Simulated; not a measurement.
# AlNH2 at 11 levels of theory: results, times and hardware

AlNH2 has 4 atoms, and is taken here with a charge of +1 and with spin multiplicity 4, which need not be its ground state. A run at the CCSD(T)/def2-QZVPP level (187 basis functions) took 11 s, on 4 threads of an Arm Neoverse V2.

Neighbour distances: Al–N 1.88 Å, Al–H 1.58 Å. Single points, run with an electronic-structure code.

| Method | Basis | Energy (hartree) | Correlation energy (hartree) | Wall time | Hardware | Notes |
| --- | --- | --- | --- | --- | --- | --- |
| PBE | cc-pVDZ (42 functions) | −297.66597 | – | 3.0 s | 1 thread, Arm Neoverse V2 | unrestricted |
| r²SCAN | cc-pVDZ (42 functions) | −297.82366 | – | 4.1 s | 1 thread, Arm Neoverse V2 | unrestricted |
| HF | cc-pVDZ (42 functions) | −297.14101 | – | 0.27 s | 1 thread, Arm Neoverse V2 | unrestricted |
| B3LYP | cc-pVDZ (42 functions) | −297.89869 | – | 1.3 s | 1 thread, Arm Neoverse V2 | unrestricted |
| PBE0 | cc-pVDZ (42 functions) | −297.69575 | – | 1.2 s | 1 thread, Arm Neoverse V2 | unrestricted |
| ωB97M-V | cc-pVDZ (42 functions) | −297.83569 | – | 5.5 s | 1 thread, Arm Neoverse V2 | unrestricted |
| B2PLYP | cc-pVDZ (42 functions) | −297.70636 | – | 1.5 s | 1 thread, Arm Neoverse V2 | 6 frozen orbitals; unrestricted |
| RPA@PBE | cc-pVDZ (42 functions) | −297.40982 | −0.31609 | 4.1 s | 1 thread, Arm Neoverse V2 | 6 frozen orbitals; unrestricted |
| SC-NEVPT2(5,7) | cc-pVDZ (42 functions) | −297.26975 | – | 0.66 s | 1 thread, Arm Neoverse V2 | frozen core; restricted open-shell; no search from other starts |
| CCSD(T) | cc-pVDZ (42 functions) | −297.30477 | −0.16376 | 1.4 s | 1 thread, Arm Neoverse V2 | 6 frozen orbitals; unrestricted |
| CCSD(T) | def2-TZVPP (101 functions) | −297.36698 | −0.19907 | 9.0 s | 1 × NVIDIA H100 + 2 threads, AMD EPYC 7R13 (Zen 3) | 6 frozen orbitals; unrestricted |
| CCSD(T) | def2-QZVPP (187 functions) | −297.38765 | −0.21009 | 11 s | 4 threads, Arm Neoverse V2 | 6 frozen orbitals; unrestricted |
| CCSDT(Q) | cc-pVDZ (42 functions) | −297.30575 | −0.16474 | 11 s | 1 thread, Arm Neoverse V2 | 6 frozen orbitals; unrestricted |

No ratio to PBE/cc-pVDZ is drawn for the higher levels, because of different hardware or settings or searches for a lower state. CCSDT(Q)/cc-pVDZ lies 0.98 millihartree below CCSD(T)/cc-pVDZ.

The CCSD(T)/def2-QZVPP run was launched with `dft run in.yaml --threads 4 --pin off --events-out ev --progress --plain --max-ram 9574MiB`.

Each time is the wall time of a single run on a shared host, where other jobs can slow it. Other jobs may have used the GPU too. The program was a development build of December 2026, and later builds may differ in speed. Unless noted, its times include a search for a lower state from other starts. Results belong to these settings; their convergence is not shown here.
